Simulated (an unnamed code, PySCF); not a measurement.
# What r²SCAN and CCSD(T) cost for C7H3N3

C7H3N3 (SMILES C#Cc1cncc(C#N)n1) has 13 atoms, and is taken here as neutral and with spin multiplicity 1. A run at the CCSD(T)/def2-SVP level (155 basis functions) finished in 4.4 min in the unnamed code, on 2 threads of an AMD EPYC (Zen 3).

Neighbour distances: C–N 1.17 to 1.35 Å, C–C 1.22 to 1.44 Å, C–H 1.08 to 1.10 Å. Single points, computed with the unnamed code. Hardware for each run: 2 threads of an AMD EPYC (Zen 3).

| Method | Basis | Energy (hartree) | Correlation energy (hartree) | Wall time | Notes |
| --- | --- | --- | --- | --- | --- |
| MP2 | def2-TZVPP (352 functions) | −431.85943 | −1.63872 | 72 s | 10 frozen orbitals |
| CCSD(T) | def2-SVP (155 functions) | −431.18234 | −1.44593 | 4.4 min | 10 frozen orbitals |

No ratio is drawn from the two times, since the runs differ in settings.

Another geometry was used too. Neighbour distances: C–N 1.15 to 1.33 Å, C–C 1.20 to 1.42 Å, C–H 1.05 to 1.08 Å. NMR calculation, run with PySCF 2.14.0 (with in-house routines). Settings: pcSseg-1 (185 functions); density fitting; PBE0 on 1 thread of an Arm Neoverse V1. Result: mean C shielding 59.7 ppm, mean H shielding 24.60 ppm, HOMO–LUMO gap 5.50 eV.

Another geometry was used too. Neighbour distances: C–N 1.14 to 1.33 Å, C–C 1.20 to 1.42 Å, C–H 1.05 to 1.08 Å. Single point, computed with the unnamed code. Settings: def2-SVP (155 functions); no search from other starts. r²SCAN-D4 took 9.3 s on 2 threads of an AMD EPYC (Zen 3). Result: energy −432.12720 hartree, HOMO–LUMO gap 3.50 eV.

The CCSD(T)/def2-SVP run was launched with `dft run input.yaml --threads 2 --pin off --max-ram 5220MiB --events-out events.jsonl --progress --plain --runs-dir runs`.

Each time is the wall time of a single run on a host shared with other jobs, which makes it rough. The unnamed code was a development build of December 2026, and later builds may differ in speed. Unless noted, its times include a search for a lower state from other starts. The results hold for the settings shown, and need not be converged.
